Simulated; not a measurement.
# CH3AlFO2 at 2 levels of theory: results, times and hardware

CH3AlFO2 has 8 atoms, and is taken here with a charge of +1 and with spin multiplicity 1. A run at the r²SCAN-D4/def2-SVP level (89 basis functions) finished in 1.8 s, on 2 threads of an Arm Neoverse V1. Every run below took under ten seconds.

Neighbour distances include: Al–F 1.61 Å, Al–O 1.69 to 1.84 Å, Al–C 2.29 Å, C–O 1.39 to 1.47 Å. Single points, run with an electronic-structure code. Hardware for each run: 2 threads of an Arm Neoverse V1.

| Method | Basis | Energy (hartree) | Wall time | Notes |
| --- | --- | --- | --- | --- |
| r²SCAN-D4 | def2-SVP (89 functions) | −532.00464 | 1.8 s | no search from other starts |
| HF | STO-3G (32 functions) | −523.85300 | 0.14 s |  |

No ratio is drawn from the two times, since the runs differ in settings.

The r²SCAN-D4/def2-SVP run was launched with `dft run input.yaml --threads 2 --pin off --max-ram 4350MiB --events-out events.jsonl --progress --plain --runs-dir runs`.

Each time is the wall time of a single run on a host shared with other jobs, which makes it rough. The times of the program are those of a development build of December 2026. Unless noted, its times include a search for a lower state from other starts. Results belong to these settings; their convergence is not shown here.
